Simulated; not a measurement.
# C5Si2 at 6 levels of theory: results, times and hardware

C5Si2 has 7 atoms, and is taken here as neutral and with spin multiplicity 1. A run at the CCSD(T)/def2-TZVPP level (239 basis functions) took 5.8 min, on 4 threads of an Arm Neoverse V1, building on an earlier run. Every run below took under ten minutes.

Neighbour distances: Si–C 1.75 to 2.30 Å, C–C 1.28 to 1.50 Å. Single points, computed with an electronic-structure code. Settings: no search from other starts; started from an earlier run. Each run used 4 threads of an Arm Neoverse V1.
- PBE-D4 (def2-TZVP, 229 functions; also forces): 2.8 s; energy −768.81163 hartree, HOMO–LUMO gap 1.63 eV, dipole 2.19 D
- r²SCAN-D4 (def2-TZVP, 229 functions): 4.9 s; energy −769.15597 hartree, HOMO–LUMO gap 1.85 eV
- B3LYP-D4 (def2-TZVP, 229 functions): 3.4 s; energy −769.36354 hartree, HOMO–LUMO gap 2.95 eV
- BHLYP-D4 (def2-TZVP, 229 functions): 5.5 s; energy −769.18453 hartree, HOMO–LUMO gap 4.76 eV
- PBE0-D4 (def2-TZVP, 229 functions): 4.6 s; energy −768.84185 hartree, HOMO–LUMO gap 3.28 eV
- CCSD(T) (def2-TZVPP, 239 functions; 15 frozen orbitals): 5.8 min; energy −767.99169 hartree, correlation energy −1.04058 hartree

No ratio to PBE-D4/def2-TZVP is drawn for the higher levels, since the runs differ in settings.

The CCSD(T)/def2-TZVPP run was launched with `dft run in.yaml --threads 4 --pin off --events-out ev --progress --plain --max-ram 4787MiB`.

Each time is the wall time of a single run on a host shared with other jobs, which makes it rough. The times of the program are those of a development build of December 2026. Results belong to these settings; their convergence is not shown here.
